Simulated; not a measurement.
# What PBE and r²SCAN cost for ZrPt

The system is a crystal of composition ZrPt. A relaxation of cell and atoms at the r²SCAN level (4 atoms, 4×4×4 k mesh) needed 20 s, on 1 thread of a virtual AMD Turin (Zen 5).

Starting cell: 4 atoms, space group Fd-3m, edges of 4.824 Å, angles of 60°, 19.85 Å³ per atom. Relaxations of cell and atoms, run with an electronic-structure code. Settings: a 4×4×4 k mesh; no spin polarisation.
- PBE (plane waves to 420 eV with PAW): 9.1 s on 1 thread of an Arm Neoverse V1; relaxed volume 17.78 Å³/atom, gap 0.44 eV
- r²SCAN (plane waves to 500 eV with PAW): 20 s on 1 thread of a virtual AMD Turin (Zen 5); relaxed volume 17.48 Å³/atom, gap 0.54 eV

No ratio is drawn from the two times, since the runs differ in hardware and settings.

The r²SCAN run was launched with `dft run input.yaml --threads 1 --pin off --max-ram 3072MiB --backend cpu --events-out ev --progress --plain --runs-dir out`.

Times are wall-clock times, each measured once on a host shared with other jobs, which makes it rough. The times of the program are those of a development build of December 2026. Gaps are read on the k mesh, which can miss the band edges. The results hold for the settings shown, and need not be converged.
